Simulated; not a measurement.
# How long does r²SCAN take for ReC?

The system is a crystal of composition ReC. A run at the r²SCAN level (2 atoms, 15×15×15 k mesh) took 6.2 s, on 1 thread of an Intel Xeon 6975P-C (Granite Rapids). Every run below took under a minute.

Cell: 2 atoms, space group F-43m, edges of 3.279 Å, angles of 60°, 12.46 Å³ per atom. Single points with forces, stress and bands on a path, run with an electronic-structure code. Settings: a 15×15×15 k mesh; no spin polarisation. Each one ran with 1 thread of an Intel Xeon 6975P-C (Granite Rapids).
- LDA (all-electron LAPW): 43 s; no gap, pressure −11.6 GPa
- PBEsol (all-electron LAPW): 40 s; no gap, pressure −7.0 GPa
- r²SCAN (plane waves to 500 eV with PAW; also field gradients): 6.2 s; no gap, pressure −4.0 GPa

No ratio to LDA is drawn for r²SCAN, since the runs differ in settings.

The r²SCAN run was launched with `dft run input.yaml --threads 1 --pin off --max-ram 2048MiB --backend cpu --events-out ev --progress --plain --runs-dir out`.

Each time is the wall time of a single run on a host shared with other jobs, which makes it rough. The program was a development build of December 2026, and later builds may differ in speed. The results hold for the settings shown, and need not be converged.
